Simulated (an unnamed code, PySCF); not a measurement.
# How long does CCSD(T) take for C6H2F2O?

C6H2F2O (SMILES C#CC#CC(=O)C(F)F) has 11 atoms, and is taken here as neutral and with spin multiplicity 1. A run at the CCSD(T)/def2-SVP level (136 basis functions) needed 34 s in the unnamed code, on 4 threads of an Arm Neoverse V1.

Neighbour distances: C–F 1.35 Å, C–O 1.21 Å, C–C 1.22 to 1.54 Å, C–H 1.07 to 1.10 Å. Single points, run with the unnamed code. Each one ran with 4 threads of an Arm Neoverse V1.
- MP2 (def2-TZVPP, 307 functions; 9 frozen orbitals): 10 s; energy −503.79135 hartree, correlation energy −1.62524 hartree
- CCSD(T) (def2-SVP, 136 functions; 9 frozen orbitals): 34 s; energy −502.93848 hartree, correlation energy −1.37076 hartree

No ratio is drawn from the two times, since the runs differ in settings.

Another geometry was used too. Neighbour distances: C–F 1.35 Å, C–O 1.20 Å, C–C 1.21 to 1.56 Å, C–H 1.05 to 1.10 Å. NMR calculation, run with PySCF 2.14.0 (with in-house routines). Settings: pcSseg-1 (163 functions); density fitting; continuum solvent, cyclohexane; PBE0. Result: mean C shielding 81.2 ppm, mean H shielding 27.34 ppm, HOMO–LUMO gap 5.21 eV.

Neighbour distances: C–F 1.35 Å, C–O 1.20 Å, C–C 1.21 to 1.56 Å, C–H 1.05 to 1.10 Å. Single point, computed with the unnamed code. Settings: def2-SVP (136 functions); no search from other starts. r²SCAN-D4 took 1.7 s on 4 threads of an Arm Neoverse V1. Result: energy −503.95849 hartree.

The CCSD(T)/def2-SVP run was launched with `dft run input.yaml --threads 4 --pin off --max-ram 7830MiB --events-out events.jsonl --progress --plain --runs-dir runs`.

Times are wall-clock times, each measured once on a host shared with other jobs, which makes it rough. The times of the unnamed code are those of a development build of December 2026. Unless noted, its times include a search for a lower state from other starts. The results hold for the settings shown, and need not be converged.
